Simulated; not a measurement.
CH3Al2Si: results and run times by method

CH3Al2Si (SMILES [AlH2][Al]1[CH]=[Si]1) has 7 atoms, and is taken here as neutral and with spin multiplicity 2. A run at the r²SCAN-D4/def2-SVP level (83 basis functions) needed 2.8 s, on 1 thread of an Intel Xeon 6975P-C (Granite Rapids).

Neighbour distances include: Al–Si 2.48 Å, Al–Al 2.55 Å, Si–C 1.80 Å, Al–C 1.98 Å. Single points, run with an electronic-structure code. Settings: unrestricted. Hardware for each run: 1 thread of an Intel Xeon 6975P-C (Granite Rapids).

Method     Basis                    Energy (hartree)  Wall time  Notes
r²SCAN-D4  def2-SVP (83 functions)  −813.75262        2.8 s      no search from other starts
HF         STO-3G (35 functions)    −802.52152        0.98 s

No ratio is drawn from the two times, since the runs differ in settings. ⟨S²⟩ of the unrestricted determinant reaches 1.26, against 0.75 for a pure spin state.

The r²SCAN-D4/def2-SVP run was launched with:
    dft run input.yaml --threads 1 --pin off --max-ram 2610MiB --events-out events.jsonl --progress --plain --runs-dir runs

Times are wall-clock times, each measured once on a shared host, where other jobs can slow it. The times of the program are those of a development build of December 2026. Unless noted, its times include a search for a lower state from other starts. The results hold for the settings shown, and need not be converged.
